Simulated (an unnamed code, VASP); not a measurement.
# How long does HSE06 take for Ga9Sb7As2?

The system is an interface cell of composition Ga9Sb7As2. A run at the HSE06 level (18 atoms, 4×4×1 k mesh) took 22 s in the unnamed code, on one NVIDIA GB300 GPU and 8 threads of an Arm Neoverse V2.

Cell: 18 atoms, edges of 4.323, 4.323 and 30.947 Å, angles of 90°, 90° and 120°. Single points with forces, populations and analysis of states, run with the unnamed code. Settings: a 4×4×1 k mesh; no spin polarisation. Each one ran with one NVIDIA GB300 GPU and 8 threads of an Arm Neoverse V2.

| Method | Basis | Gap (eV) | Largest force (eV/Å) | Wall time |
| --- | --- | --- | --- | --- |
| r²SCAN | PAW, 500 eV | none | 0.153 | 3.5 s |
| HSE06 | PAW, 420 eV | 0.07 | 0.105 | 22 s |

No cost ratio is given, since the runs differ in settings.

The cell is the same as above. Single points with forces and stress, computed with VASP 6.6.1. Settings: no spin polarisation.

| Method | Basis | k mesh | Gap (eV) | Largest force (eV/Å) | Hardware |
| --- | --- | --- | --- | --- | --- |
| PBEsol | PAW (As, Ga_d, Sb), 400 eV | 6×6×1 | none | 0.011 | 1 MPI rank, AMD EPYC 9R14 (Zen 4) |
| r²SCAN | PAW (As, Ga_d, Sb), 440 eV | 4×4×1 | none | 0.142 | 1 MPI rank, Intel Xeon |

The HSE06 run was launched with `dft run in.yaml --threads 8 --pin off --max-ram 118750MiB --runs-dir r --events-out ev --progress --plain --backend cuda --devices 0,`.

Times are wall-clock times, each measured once on a shared host, where other jobs can slow it. Other jobs may have used the GPU too. The times of the unnamed code are those of a development build of December 2026. Gaps lie between the cell's highest filled and lowest empty level on the k mesh. Results belong to these settings; their convergence is not shown here.
